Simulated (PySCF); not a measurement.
# How long does PBE0 take for C7H13BSi?

C7H13BSi (SMILES CB(C)C1C=CC([SiH3])=C1) has 22 atoms, and is taken here as neutral and with spin multiplicity 1. An NMR calculation at the PBE0/pcSseg-1 level (225 basis functions) needed 46 s in PySCF, on 1 thread of an Arm Neoverse V2. Every run below took under a minute.

Neighbour distances include: Si–C 1.87 Å, C–C 1.34 to 1.49 Å, B–C 1.57 to 1.60 Å, Si–H 1.46 to 1.47 Å. NMR calculations, computed with PySCF 2.14.0 (with in-house routines). Settings: pcSseg-1 (225 functions); density fitting; continuum solvent, dichloromethane. Each run used 1 thread of an Arm Neoverse V2.
- revPBE: 35 s; mean C shielding 87.3 ppm, mean H shielding 28.48 ppm, HOMO–LUMO gap 3.73 eV
- PBE0: 46 s; mean C shielding 88.9 ppm, mean H shielding 28.44 ppm, HOMO–LUMO gap 5.60 eV

With matching settings and hardware, PBE0 took about 1.3 times as long as revPBE.

Times are wall-clock times, each measured once on a host shared with other jobs, which makes it rough. Results belong to these settings; their convergence is not shown here.
